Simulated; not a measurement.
# The cost of calculations on Cs2CdCl4

The system is a crystal of composition Cs2CdCl4. A run at the HSE06 level (7 atoms, 6×6×6 k mesh) needed 3.5 min, on one NVIDIA H100 GPU and 2 threads of an AMD EPYC 7R13 (Zen 3). Every run below took under five minutes.

Cell: 7 atoms, space group I4/mmm, edges of 9.223 Å, angles of 146.9°, 146.9° and 47.6°, 33.36 Å³ per atom. Single points with forces and stress, computed with an electronic-structure code. Settings: no spin polarisation.
- PBE (plane waves to 420 eV with PAW; 6×6×6 mesh): 12 s on 1 thread of an Arm Neoverse V2; gap 3.39 eV, pressure 1.8 GPa, largest force 0.607 eV/Å
- r²SCAN (plane waves to 500 eV with PAW; 8×8×8 mesh; also bands on a path): 26 s on 2 threads of an AMD EPYC 7R13 (Zen 3); gap 4.05 eV, pressure 1.0 GPa, largest force 0.520 eV/Å
- HSE06 (plane waves to 420 eV with PAW; 6×6×6 mesh; also bands on a path): 3.5 min on one NVIDIA H100 GPU and 2 threads of an AMD EPYC 7R13 (Zen 3); gap 4.74 eV, pressure 1.3 GPa, largest force 0.505 eV/Å
- PBE0 (plane waves to 420 eV with PAW; 6×6×6 mesh; also bands on a path and fields on a grid): 3.7 min on one NVIDIA H100 GPU and 2 threads of an AMD EPYC 7R13 (Zen 3); gap 5.46 eV, pressure 1.3 GPa, largest force 0.498 eV/Å

No ratio to PBE is drawn for r²SCAN, HSE06 or PBE0, since the runs differ in hardware and settings. From PBE to HSE06 the gap goes from 3.39 to 4.74 eV.

Starting cell: 7 atoms, space group I4/mmm, edges of 9.356 Å, angles of 146.6°, 146.6° and 48°, 35.31 Å³ per atom. Relaxations of cell and atoms, run with an electronic-structure code. Settings: a 6×6×6 k mesh; no spin polarisation. Each run used 4 threads of an AMD EPYC 7R13 (Zen 3).
- PBE-D3(BJ) (plane waves to 420 eV with PAW): 27 s; relaxed volume 33.80 Å³/atom, gap 3.17 eV
- r²SCAN (plane waves to 500 eV with PAW): 44 s; relaxed volume 34.00 Å³/atom, gap 3.84 eV

No cost ratio is given, since the runs differ in settings.

The r²SCAN (relaxation) run was launched with `dft run input.yaml --threads 4 --pin off --max-ram 10240MiB --backend cpu --events-out ev --progress --plain --runs-dir out`.

Times are wall-clock times, each measured once on a shared host, where other jobs can slow it. Other jobs may have used the GPU too. The program was a development build of December 2026, and later builds may differ in speed. Gaps are read on the k mesh, which can miss the band edges. The results hold for the settings shown, and need not be converged.
